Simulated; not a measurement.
# C3H8O2SSi2 at 2 levels of theory: results, times and hardware

C3H8O2SSi2 has 16 atoms, and is taken here as neutral and with spin multiplicity 1. A run at the r²SCAN-D4/def2-SVP level (164 basis functions) took 2.3 s, on 4 threads of an Arm Neoverse V2. Every run below took under ten seconds.

Neighbour distances include: Si–Si 2.56 Å, C–S 1.62 Å, Si–O 1.63 to 1.67 Å, Si–C 1.91 to 1.92 Å. Single points, computed with an electronic-structure code. Each one ran with 4 threads of an Arm Neoverse V2.
- r²SCAN-D4 (def2-SVP, 164 functions; no search from other starts): 2.3 s; energy −1246.12942 hartree
- HF (STO-3G, 60 functions): 0.28 s; energy −1228.98990 hartree

No cost ratio is given, since the runs differ in settings.

The r²SCAN-D4/def2-SVP run was launched with `dft run input.yaml --threads 4 --pin off --max-ram 7830MiB --events-out events.jsonl --progress --plain --runs-dir runs`.

Each time is the wall time of a single run on a shared host, where other jobs can slow it. The times of the program are those of a development build of December 2026. Unless noted, its times include a search for a lower state from other starts. Results belong to these settings; their convergence is not shown here.
